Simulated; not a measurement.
# What r²SCAN and CCSD(T) cost for C4H4BClN2

C4H4BClN2 (SMILES Bc1cc(Cl)ncn1) has 12 atoms, and is taken here as neutral and with spin multiplicity 1. A run at the CCSD(T)/def2-SVP level (136 basis functions) needed 15 s, on 2 threads of an Intel Xeon 6975P-C (Granite Rapids).

Neighbour distances include: C–Cl 1.73 Å, C–N 1.31 to 1.35 Å, C–C 1.40 Å, B–C 1.57 Å. Single points, run with an electronic-structure code. Each one ran with 2 threads of an Intel Xeon 6975P-C (Granite Rapids).

| Method | Basis | Energy (hartree) | Correlation energy (hartree) | Wall time | Notes |
| --- | --- | --- | --- | --- | --- |
| MP2 | def2-TZVPP (315 functions) | −748.26106 | −1.28946 | 9.6 s | 12 frozen orbitals |
| CCSD(T) | def2-SVP (136 functions) | −747.61586 | −1.12663 | 15 s | 12 frozen orbitals |

No ratio is drawn from the two times, since the runs differ in settings.

Another geometry was used too. Neighbour distances include: C–Cl 1.72 Å, C–N 1.31 to 1.34 Å, C–C 1.39 to 1.40 Å, B–C 1.57 Å. Single point, computed with an electronic-structure code. Settings: def2-SVP (136 functions); no search from other starts. r²SCAN-D4 took 1.7 s on 2 threads of an Intel Xeon 6975P-C (Granite Rapids). Result: energy −748.79577 hartree, HOMO–LUMO gap 2.70 eV.

The CCSD(T)/def2-SVP run was launched with `dft run input.yaml --threads 2 --pin off --max-ram 5220MiB --events-out events.jsonl --progress --plain --runs-dir runs`.

Times are wall-clock times, each measured once on a host shared with other jobs, which makes it rough. The program was a development build of December 2026, and later builds may differ in speed. Unless noted, its times include a search for a lower state from other starts. The results hold for the settings shown, and need not be converged.
